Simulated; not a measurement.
# Timings for CH4ClNOSi: PBE, CCSD(T) and more

CH4ClNOSi (SMILES N[Si]1(Cl)CO1) has 9 atoms, and is taken here as neutral and with spin multiplicity 1. A run at the CCSD(T)/def2-TZVPP level (233 basis functions) needed 75 s, on 4 threads of an Arm Neoverse V2. Every run below took under five minutes.

Neighbour distances include: Si–Cl 2.03 Å, Si–O 1.63 Å, Si–N 1.68 Å, Si–C 1.79 Å. Single points, run with an electronic-structure code. Each one ran with 4 threads of an Arm Neoverse V2.

| Method | Basis | Energy (hartree) | Correlation energy (hartree) | HOMO–LUMO gap (eV) | Dipole (D) | Wall time | Notes |
| --- | --- | --- | --- | --- | --- | --- | --- |
| PBE-D4 | def2-TZVPP (233 functions) | −919.83260 | – | 5.41 | 2.71 | 1.8 s | also forces |
| r²SCAN-D4 | def2-TZVPP (233 functions) | −920.21715 | – | 6.19 | 2.78 | 3.5 s | also forces |
| B3LYP-D4 | def2-TZVPP (233 functions) | −920.40553 | – | 7.17 | 2.82 | 3.2 s | also forces |
| PBE0-D4 | def2-TZVPP (233 functions) | −919.90166 | – | 7.71 | – | 2.1 s |  |
| ωB97X-V | def2-TZVPP (233 functions) | −920.19035 | – | 12.13 | – | 5.5 s |  |
| B2PLYP | def2-TZVPP (233 functions) | −919.98409 | – | – | – | 3.6 s | 13 frozen orbitals |
| MP2 | def2-QZVPP (431 functions) | −919.13603 | −0.98968 | – | – | 12 s | 13 frozen orbitals |
| CCSD(T) | def2-TZVPP (233 functions) | −919.10533 | −0.98947 | – | – | 75 s | 13 frozen orbitals |

With matching settings and hardware, r²SCAN-D4/def2-TZVPP took about 1.9 times as long as PBE-D4/def2-TZVPP, and B3LYP-D4/def2-TZVPP about 1.8 times. No ratio to PBE-D4/def2-TZVPP is drawn for the other higher levels, since the runs differ in settings.

The CCSD(T)/def2-TZVPP run was launched with `dft run in.yaml --threads 4 --pin off --events-out ev --progress --plain --max-ram 10444MiB`.

Times are wall-clock times, each measured once on a host shared with other jobs, which makes it rough. The times of the program are those of a development build of December 2026. Unless noted, its times include a search for a lower state from other starts. The results hold for the settings shown, and need not be converged.
